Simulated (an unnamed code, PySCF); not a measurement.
# What PBE and CCSD(T) cost for TaBr5

TaBr5 has 6 atoms, and is taken here as neutral and with spin multiplicity 1. A run at the CCSD(T)/def2-SVP level (192 basis functions) needed 7.9 min in PySCF, on 2 threads of an Arm Neoverse V2.

Neighbour distances: Ta–Br 2.39 to 2.47 Å. Single points, run with PySCF 2.14.0. Settings: density fitting; core potential. Hardware for each run: 2 threads of an Arm Neoverse V2.

| Method | Basis | Energy (hartree) | Correlation energy (hartree) | HOMO–LUMO gap (eV) | Dipole (D) | Wall time | Notes |
| --- | --- | --- | --- | --- | --- | --- | --- |
| PBE-D4 | def2-TZVPP (296 functions) | −12926.22438 | – | 2.29 | 1.07 | 67 s |  |
| SVWN5 | def2-TZVPP (296 functions) | −12910.31286 | – | 2.24 | 1.09 | 45 s |  |
| r²SCAN-D4 | def2-TZVPP (296 functions) | −12928.07502 | – | 2.62 | 1.10 | 1.9 min |  |
| B3LYP-D4 | def2-TZVPP (296 functions) | −12928.27316 | – | 3.69 | 1.12 | 78 s |  |
| PBE0-D4 | def2-TZVPP (296 functions) | −12926.61584 | – | 4.10 | 1.11 | 78 s |  |
| ωB97M-V | def2-TZVPP (296 functions) | −12927.29620 | – | 8.07 | 1.17 | 3.0 min |  |
| PBE-QIDH | def2-TZVPP (296 functions) | −12924.75950 | – | – | – | 80 s | 71 frozen orbitals |
| MP2 | def2-TZVPP (296 functions) | −12919.96080 | −1.20237 | – | – | 45 s | 71 frozen orbitals |
| CCSD(T) | def2-SVP (192 functions) | −12918.09711 | −0.94965 | – | – | 7.9 min | 71 frozen orbitals |

On like hardware and at like settings, ωB97M-V/def2-TZVPP took about 2.7 times as long as PBE-D4/def2-TZVPP, PBE-QIDH/def2-TZVPP about 1.2 times and MP2/def2-TZVPP about 0.67 times. A ratio under one can come from fewer iterations or a quieter host. No ratio to PBE-D4/def2-TZVPP is drawn for CCSD(T)/def2-SVP, since the runs differ in settings.

Another geometry was used too. Neighbour distances: Ta–Br 2.44 to 2.49 Å. Single points, computed with the unnamed code. Settings: def2-TZVPP; core potential. Hardware for each run: 8 threads of an Arm Neoverse V2.

| Method | Energy (hartree) | Dipole (D) | Notes |
| --- | --- | --- | --- |
| PBE-D4 | −12926.22753 | 0.01 | also forces |
| r²SCAN-D4 | −12928.07892 | 0.01 | also forces |
| B3LYP-D4 | −12928.27645 | 0.01 | also forces |
| B2PLYP | −12925.89964 | – |  |
| MP2 | −12919.96352 | – |  |
| CCSD(T) | −12920.04936 | – |  |

The CCSD(T)/def2-SVP run was launched with `python input.py`.

Times are wall-clock times, each measured once on a shared host, where other jobs can slow it. The unnamed code was a development build of December 2026. The results hold for the settings shown, and need not be converged.
